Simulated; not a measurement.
# How long does B3LYP take for SiH7O3F?

SiH7O3F has 12 atoms, and is taken here as neutral and with spin multiplicity 1. A geometry optimisation at the B3LYP/def2-SVP level (109 basis functions) took 30 s, on 2 threads of an Arm Neoverse V1. Every run below took under five minutes.

Neighbour distances at the start: Si–O 1.65 to 1.73 Å, Si–H 1.48 to 1.49 Å, F–H 0.92 Å, O–H 0.97 Å. No bond of normal length joins SiH4O2, HF and H2O, which come within 1.94 Å. Geometry optimisation, run with an electronic-structure code. Settings: def2-SVP (109 functions). B3LYP took 30 s on 2 threads of an Arm Neoverse V1. Result: energy −619.00062 hartree, dipole 3.43 D.

Neighbour distances at the start: Si–O 1.72 to 1.75 Å, Si–H 1.45 to 1.46 Å, F–H 0.96 Å, O–H 1.01 to 1.05 Å. No bond of normal length joins SiH4O2, HF and H2O, which come within 1.46 Å. Geometry optimisation, run with an electronic-structure code. Settings: STO-3G (36 functions). r²SCAN-D4 took 74 s on 1 thread of an AMD EPYC (Zen 3). Result: energy −611.15861 hartree, dipole 1.50 D.

The B3LYP/def2-SVP run was launched with `dft run input.yaml --threads 2 --pin off --max-ram 3072MiB --backend cpu --events-out ev --progress --plain --runs-dir out`.

Times are wall-clock times, each measured once on a host shared with other jobs, which makes it rough. The program was a development build of December 2026, and later builds may differ in speed. Unless noted, its times include a search for a lower state from other starts. The results hold for the settings shown, and need not be converged.
